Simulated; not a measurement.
CoSi at 11 levels of theory: results, times and hardware

CoSi has 2 atoms, and is taken here with a charge of +1 and with spin multiplicity 3, which need not be its ground state. A run at the CCSD(T)/def2-TZVPP level (106 basis functions) took 30 s, on one NVIDIA H100 GPU and 2 threads of an AMD EPYC 7R13 (Zen 3). Every run below took under five minutes.

Neighbour distances: Co–Si 2.36 Å. Single points, run with an electronic-structure code.

Method   Basis                       Energy (hartree)  Correlation energy (hartree)  Wall time  Hardware                                            Notes
PBE      def2-SVP (49 functions)     −1671.24395       –                             24 s       1 thread, Arm Neoverse V1                           unrestricted
revPBE   def2-SVP (49 functions)     −1671.47776       –                             24 s       1 thread, Arm Neoverse V1                           unrestricted
r²SCAN   def2-SVP (49 functions)     −1671.57595       –                             51 s       1 thread, Arm Neoverse V1                           unrestricted; also forces
HF       def2-SVP (49 functions)     −1669.74155       –                             16 s       1 thread, Arm Neoverse V1                           unrestricted
B3LYP    def2-SVP (49 functions)     −1671.67462       –                             8.0 s      1 thread, Arm Neoverse V1                           unrestricted
ωB97M-V  def2-SVP (49 functions)     −1671.51830       –                             26 s       1 thread, Arm Neoverse V1                           unrestricted; also forces
ωB97X-V  def2-SVP (49 functions)     −1671.39662       –                             2.2 min    1 thread, Arm Neoverse V1                           unrestricted
B2PLYP   def2-SVP (49 functions)     −1671.16530       –                             38 s       1 thread, Arm Neoverse V1                           14 frozen orbitals; unrestricted
MP2      def2-SVP (49 functions)     −1670.06159       −0.32004                      25 s       1 thread, Arm Neoverse V1                           no frozen orbitals; unrestricted; also forces
RPA@PBE  def2-SVP (49 functions)     −1670.10794       −0.54996                      25 s       1 thread, Arm Neoverse V1                           14 frozen orbitals; unrestricted
CCSD(T)  def2-SVP (49 functions)     −1670.09977       −0.35822                      1.8 min    1 thread, Arm Neoverse V1                           10 frozen orbitals; unrestricted
CCSD(T)  def2-TZVPP (106 functions)  −1670.38703       −0.42185                      30 s       1 × NVIDIA H100 + 2 threads, AMD EPYC 7R13 (Zen 3)  14 frozen orbitals; restricted open-shell; also forces

No ratio to PBE/def2-SVP is drawn for the higher levels, because of different hardware or settings or searches for a lower state. ⟨S²⟩ of the unrestricted determinant reaches 3.43, against 2.00 for a pure spin state. The T1 diagnostic reaches 0.082, so coupled cluster is less dependable here than usual.

The CCSD(T)/def2-TZVPP run was launched with:
    dft run in.yaml --threads 2 --pin off --events-out ev --progress --plain --max-ram 24576MiB --backend cuda --devices 0, --max-vram 18GiB

Each time is the wall time of a single run on a shared host, where other jobs can slow it. Other jobs may have used the GPU too. The times of the program are those of a development build of December 2026. Unless noted, its times include a search for a lower state from other starts. Results belong to these settings; their convergence is not shown here.
